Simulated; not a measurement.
# How long does r²SCAN take for Ba2SrUO6?

The system is a crystal of composition Ba2SrUO6. A run at the r²SCAN level (10 atoms, 4×4×4 k mesh) took 17 s, on 4 threads of an Intel Xeon Platinum 8488C (Sapphire Rapids).

Cell: 10 atoms, space group R-3, edges of 6.261 Å, angles of 61.1°, 17.79 Å³ per atom. Single points with forces, stress and populations, computed with an electronic-structure code. Settings: a 4×4×4 k mesh; no spin polarisation. Each one ran with 4 threads of an Intel Xeon Platinum 8488C (Sapphire Rapids).

| Method | Basis | Gap (eV) | Pressure (GPa) | Largest force (eV/Å) | Wall time | Notes |
| --- | --- | --- | --- | --- | --- | --- |
| LDA | PAW, 420 eV | 2.30 | −7.1 | 0.269 | 4.1 s |  |
| PBEsol | PAW, 420 eV | 2.30 | −4.1 | 0.180 | 3.4 s |  |
| r²SCAN | PAW, 500 eV | 2.51 | −2.1 | 0.178 | 17 s | also fields on a grid |

No ratio to LDA is drawn for r²SCAN, since the runs differ in settings.

The r²SCAN run was launched with `dft run input.yaml --threads 4 --pin off --max-ram 6144MiB --backend cpu --events-out ev --progress --plain --runs-dir out`.

Times are wall-clock times, each measured once on a host shared with other jobs, which makes it rough. The times of the program are those of a development build of December 2026. Gaps are read on the k mesh, which can miss the band edges. The results hold for the settings shown, and need not be converged.
